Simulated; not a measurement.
# The cost of calculations on Ga14SiN16

The system is a supercell of composition Ga14SiN16 with a charge of −1 per cell. A run at the HSE06 level (31 atoms, 1×1×1 shifted k mesh) needed 51 s, on one NVIDIA H100 GPU and 2 threads of an AMD EPYC 7R13 (Zen 3), building on an earlier run. Every run below took under a minute.

Cell: 31 atoms, edges of 6.437, 6.437 and 10.487 Å, angles of 90°, 90° and 120°, 12.14 Å³ per atom. Single points with forces, run with an electronic-structure code. Settings: a 1×1×1 shifted k mesh; spin-polarised; total moment held. Each one ran with one NVIDIA H100 GPU and 2 threads of an AMD EPYC 7R13 (Zen 3).

| Method | Basis | Gap (eV) | Largest force (eV/Å) | Net moment (μB) | Wall time | Notes |
| --- | --- | --- | --- | --- | --- | --- |
| PBE | PAW (an earlier set), 550 eV | 0.52 | 0.023 | 1.00 | 9.0 s |  |
| r²SCAN | PAW (an earlier set), 500 eV | 0.84 | 0.288 | 1.00 | 9.8 s |  |
| HSE06 | PAW (an earlier set), 420 eV | 1.75 | 0.338 | 1.00 | 51 s | started from an earlier run; also populations, field gradients and analysis of states |

No ratio to PBE is drawn for r²SCAN or HSE06, since the runs differ in settings. At one k point in this cell, the results of HSE06 may be off.

Times are wall-clock times, each measured once on a shared host, where other jobs can slow it. Other jobs may have used the GPU too. The program was a development build of December 2026, and later builds may differ in speed. With spin, its times can include a search for a lower state. Gaps lie between the cell's highest filled and lowest empty level on the k mesh. The 1×1×1 mesh is coarse, and a denser one would cost more. The results hold for the settings shown, and need not be converged.
